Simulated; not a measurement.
How long does r²SCAN take for NbCl4?

The system is a crystal of composition NbCl4. A run at the r²SCAN level (10 atoms, 4×4×4 k mesh) needed 22 s, on 1 thread of an Intel Xeon 6975P-C (Granite Rapids). Every run below took under ten minutes.

Starting cell: 10 atoms, space group C2/m, edges of 7.006, 7.006 and 8.390 Å, angles of 125°, 125° and 58.6°, 26.48 Å³ per atom. Relaxation of cell and atoms, computed with an electronic-structure code. Settings: plane waves to 420 eV with PAW; a 6×6×4 k mesh; no spin polarisation. PBE-D3(BJ) took 5.5 min on 1 thread of an Arm Neoverse V1. Result: relaxed volume 24.70 Å³/atom, gap 0.98 eV.

Another cell: 10 atoms, space group C2/m, edges of 6.879, 6.881 and 7.057 Å, angles of 107.9°, 60.8° and 120°, 25.18 Å³ per atom. Single point with forces, stress and fields on a grid, computed with an electronic-structure code. Settings: plane waves to 500 eV with PAW; a 4×4×4 k mesh; no spin polarisation. r²SCAN took 22 s on 1 thread of an Intel Xeon 6975P-C (Granite Rapids). Result: gap 1.09 eV, pressure 2.2 GPa, largest force 1.658 eV/Å.

The forces show that the atoms are well away from equilibrium.

The r²SCAN run was launched with:
    dft run input.yaml --threads 1 --pin off --max-ram 2560MiB --backend cpu --events-out ev --progress --plain --runs-dir out

Times are wall-clock times, each measured once on a shared host, where other jobs can slow it. The program was a development build of December 2026, and later builds may differ in speed. Gaps are read on the k mesh, which can miss the band edges. The results hold for the settings shown, and need not be converged.
